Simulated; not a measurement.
How long does r²SCAN take for InSnSiH2F?

InSnSiH2F has 6 atoms, and is taken here as neutral and with spin multiplicity 1. A run at the r²SCAN-D4/def2-SVP level (94 basis functions) needed 4.5 s, on 1 thread of an Intel Xeon Platinum 8259CL (Cascade Lake). Every run below took under ten seconds.

Neighbour distances include: In–Sn 3.43 Å, Sn–Si 2.42 Å, Si–F 1.78 Å, Sn–H 1.91 Å. Single points, run with an electronic-structure code. Each run used 1 thread of an Intel Xeon Platinum 8259CL (Cascade Lake).

Method     Basis                    Energy (hartree)  HOMO–LUMO gap (eV)  Wall time  Notes
r²SCAN-D4  def2-SVP (94 functions)  −794.91778        2.29                4.5 s      no search from other starts; core potential
HF         STO-3G (70 functions)    −12030.84316      –                   2.8 s

No ratio is drawn from the two times, since the runs differ in settings.

The r²SCAN-D4/def2-SVP run was launched with:
    dft run input.yaml --threads 1 --pin off --max-ram 2610MiB --events-out events.jsonl --progress --plain --runs-dir runs

Each time is the wall time of a single run on a host shared with other jobs, which makes it rough. The times of the program are those of a development build of December 2026. Unless noted, its times include a search for a lower state from other starts. The results hold for the settings shown, and need not be converged.
